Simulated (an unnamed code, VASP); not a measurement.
# What HSE06 cost for Mg32Ge3Si13

The system is a periodic cell of composition Mg32Ge3Si13. A run at the HSE06 level (96 atoms, 1×1×1 k mesh) finished in 36 s in the unnamed code, on one NVIDIA GB200 GPU and 8 threads of an Arm Neoverse V2.

Cell: 96 atoms, space group P1, edges of 12.663 Å, angles of 90°, 21.15 Å³ per atom. Single point with forces, populations and analysis of states, run with the unnamed code. Settings: plane waves to 420 eV with PAW; a 1×1×1 k mesh; no spin polarisation. HSE06 took 36 s on one NVIDIA GB200 GPU and 8 threads of an Arm Neoverse V2. Result: gap 0.52 eV, largest force 0.021 eV/Å.

The cell is the same as above. Single point with forces, stress and fields on a grid, run with VASP 6.6.1. Settings: plane waves to 520 eV with PAW (Ge_d, Mg, Si); a 1×1×1 shifted k mesh; no spin polarisation; symmetry off. PBEsol result: gap 0.56 eV, pressure 0.0 GPa, largest force 0.021 eV/Å.

The HSE06 run was launched with `dft run in.yaml --threads 8 --pin off --max-ram 118750MiB --runs-dir r --events-out ev --progress --plain --backend cuda --devices 0, --max-vram 170GiB`.

Each time is the wall time of a single run on a host shared with other jobs, which makes it rough. Other jobs may have used the GPU too. The times of the unnamed code are those of a development build of December 2026. Gaps are read on the k mesh, which can miss the band edges. Results belong to these settings; their convergence is not shown here.
